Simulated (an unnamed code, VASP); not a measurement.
HfSnI6 at 2 levels of theory: results, times and hardware

The system is a crystal of composition HfSnI6. A relaxation of cell and atoms at the r²SCAN+rVV10 level (8 atoms, 4×4×4 k mesh) took 3.9 min in the unnamed code, on 4 threads of an Intel Xeon at 2.5 GHz (Skylake/Cascade Lake).

Starting cell: 8 atoms, space group R-3, edges of 7.878 Å, angles of 55.3°, 38.50 Å³ per atom. Relaxation of cell and atoms, computed with the unnamed code. Settings: plane waves to 500 eV with PAW; a 4×4×4 k mesh; no spin polarisation. r²SCAN+rVV10 took 3.9 min on 4 threads of an Intel Xeon at 2.5 GHz (Skylake/Cascade Lake). Result: relaxed volume 39.21 Å³/atom, gap 1.51 eV.

The cell is the same as at the start above. Single point with forces and stress, run with VASP 6.6.1. Settings: plane waves to 500 eV with PAW (Hf_pv, I, Sn_d); a 4×4×4 k mesh; no spin polarisation; PBEsol, with 1 MPI rank on an Intel Xeon. Result: gap 1.22 eV, pressure −0.1 GPa, largest force 0.035 eV/Å.

The r²SCAN+rVV10 run was launched with:
    dft run input.yaml --threads 4 --pin off --max-ram 4608MiB --backend cpu --events-out ev --progress --plain --runs-dir out

Times are wall-clock times, each measured once on a shared host, where other jobs can slow it. The times of the unnamed code are those of a development build of December 2026. Gaps are read on the k mesh, which can miss the band edges. The results hold for the settings shown, and need not be converged.
